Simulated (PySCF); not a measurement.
# Timings for C4H11FOSi: CAM-B3LYP and PBE0

C4H11FOSi (SMILES CO[SiH2]C(C)(C)F) has 18 atoms, and is taken here as neutral and with spin multiplicity 1. An NMR calculation at the PBE0/pcSseg-1 level (181 basis functions) finished in 24 s in PySCF, on 1 thread of an Arm Neoverse V1.

Neighbour distances include: Si–O 1.62 Å, Si–C 1.92 Å, C–F 1.41 Å, C–O 1.40 Å. NMR calculations with field gradients, computed with PySCF 2.14.0 (with in-house routines). Settings: pcSseg-1 (181 functions); density fitting.

| Method | Mean C shielding (ppm) | Mean H shielding (ppm) | HOMO–LUMO gap (eV) | Wall time | Hardware |
| --- | --- | --- | --- | --- | --- |
| CAM-B3LYP | 134.7 | 29.12 | 10.95 | 32 s | 1 thread, Arm Neoverse V2 |
| PBE0 | 137.0 | 29.05 | 8.56 | 24 s | 1 thread, Arm Neoverse V1 |

No ratio is drawn from the two times, since the runs differ in hardware and settings.

Each time is the wall time of a single run on a host shared with other jobs, which makes it rough. The results hold for the settings shown, and need not be converged.
